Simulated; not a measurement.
# How long does B3LYP take for C2H7Al2Cl?

C2H7Al2Cl (SMILES [CH3][Al]([AlH2])[CH2]Cl) has 12 atoms, and is taken here as neutral and with spin multiplicity 1. A geometry optimisation at the B3LYP-D4/STO-3G level (44 basis functions) needed 1.7 min, on 1 thread of an Arm Neoverse V2. Every run below took under five minutes.

Neighbour distances at the start include: Al–Al 2.47 Å, C–Cl 1.78 Å, Al–C 1.95 to 1.99 Å, Al–H 1.61 to 1.63 Å. Geometry optimisations, run with an electronic-structure code.
- PBE-D4 (def2-SVP, 117 functions): 37 s on 4 threads of an Arm Neoverse N1; energy −1024.52957 hartree, dipole 1.90 D
- B3LYP-D4 (STO-3G, 44 functions; unrestricted): 1.7 min on 1 thread of an Arm Neoverse V2; energy −1013.72790 hartree, dipole 1.93 D

No ratio is drawn from the two times, since the runs differ in hardware and settings.

The B3LYP-D4/STO-3G run was launched with `dft run input.yaml --threads 1 --pin off --max-ram 2048MiB --backend cpu --events-out ev --progress --plain --runs-dir out`.

Times are wall-clock times, each measured once on a host shared with other jobs, which makes it rough. The program was a development build of December 2026, and later builds may differ in speed. Unless noted, its times include a search for a lower state from other starts. The results hold for the settings shown, and need not be converged.
